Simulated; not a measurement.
What PBE and r²SCAN cost for Ba4Nb

The system is a crystal of composition Ba4Nb. A run at the r²SCAN level (5 atoms, 6×6×6 k mesh) took 27 s, on 1 thread of an Intel Xeon Platinum 8259CL (Cascade Lake). Every run below took under five minutes.

Cell: 5 atoms, space group Pm-3m, edges of 6.316 Å, angles of 90°, 50.39 Å³ per atom. Single points with forces and stress, computed with an electronic-structure code. Settings: a 6×6×6 k mesh; no spin polarisation. Each one ran with 1 thread of an Intel Xeon Platinum 8259CL (Cascade Lake).

Method  Basis        Gap (eV)  Pressure (GPa)  Wall time  Notes
PBE     PAW, 420 eV  none      0.0             1.7 min    also bands on a path, DOS, Bader charges, populations and fields on a grid
r²SCAN  PAW, 500 eV  none      0.3             27 s

No ratio is drawn from the two times, since the runs differ in settings.

The r²SCAN run was launched with:
    dft run input.yaml --threads 1 --pin off --max-ram 2560MiB --backend cpu --events-out ev --progress --plain --runs-dir out

Times are wall-clock times, each measured once on a host shared with other jobs, which makes it rough. The program was a development build of December 2026, and later builds may differ in speed. Results belong to these settings; their convergence is not shown here.
